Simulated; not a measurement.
The cost of calculations on Pt2Al

The system is a crystal of composition Pt2Al. A relaxation of cell and atoms at the r²SCAN level (6 atoms, 4×4×6 k mesh) took 73 s, on 1 thread of a virtual AMD Turin (Zen 5). Every run below took under five minutes.

Starting cell: 6 atoms, space group P4_2/mnm, edges of 5.198, 5.198 and 3.348 Å, angles of 90°, 15.08 Å³ per atom. Relaxations of cell and atoms, computed with an electronic-structure code. Settings: a 4×4×6 k mesh; no spin polarisation.

Method  Basis        Relaxed volume (Å³/atom)  Gap (eV)  Wall time  Hardware
PBE     PAW, 420 eV  18.95                     none      77 s       1 thread, Arm Neoverse V1
r²SCAN  PAW, 500 eV  18.47                     none      73 s       1 thread, virtual AMD Turin (Zen 5)

No ratio is drawn from the two times, since the runs differ in hardware and settings.

The r²SCAN run was launched with:
    dft run input.yaml --threads 1 --pin off --max-ram 3072MiB --backend cpu --events-out ev --progress --plain --runs-dir out

Times are wall-clock times, each measured once on a shared host, where other jobs can slow it. The times of the program are those of a development build of December 2026. Results belong to these settings; their convergence is not shown here.
